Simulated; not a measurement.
# Pb2SnO3 at 3 levels of theory: results, times and hardware

The system is a crystal of composition Pb2SnO3. A run at the r²SCAN level (12 atoms, 8×8×2 k mesh) needed 83 s, on 4 threads of an Arm Neoverse V1. Every run below took under five minutes.

Cell: 12 atoms, space group P4/nmm, edges of 3.987, 3.987 and 16.408 Å, angles of 90°, 21.74 Å³ per atom. Single points with forces and stress, computed with an electronic-structure code. Settings: no spin polarisation. Each one ran with 4 threads of an Arm Neoverse V1.
- PBE (plane waves to 420 eV with PAW; 4×4×1 mesh): 2.1 s; gap 1.15 eV, pressure 0.0 GPa, largest force 0.008 eV/Å
- PBEsol (plane waves to 420 eV with PAW; 8×8×2 mesh; also bands on a path, DOS, populations and fields on a grid): 53 s; gap 1.06 eV, pressure −3.2 GPa, largest force 0.373 eV/Å
- r²SCAN (plane waves to 500 eV with PAW; 8×8×2 mesh; also bands on a path, DOS, populations and fields on a grid): 83 s; gap 1.34 eV, pressure −3.1 GPa, largest force 0.419 eV/Å

No ratio to PBE is drawn for r²SCAN, since the runs differ in settings.

The r²SCAN run was launched with `dft run input.yaml --threads 4 --pin off --max-ram 8192MiB --backend cpu --events-out ev --progress --plain --runs-dir out`.

Each time is the wall time of a single run on a host shared with other jobs, which makes it rough. The program was a development build of December 2026, and later builds may differ in speed. Gaps are read on the k mesh, which can miss the band edges. Results belong to these settings; their convergence is not shown here.
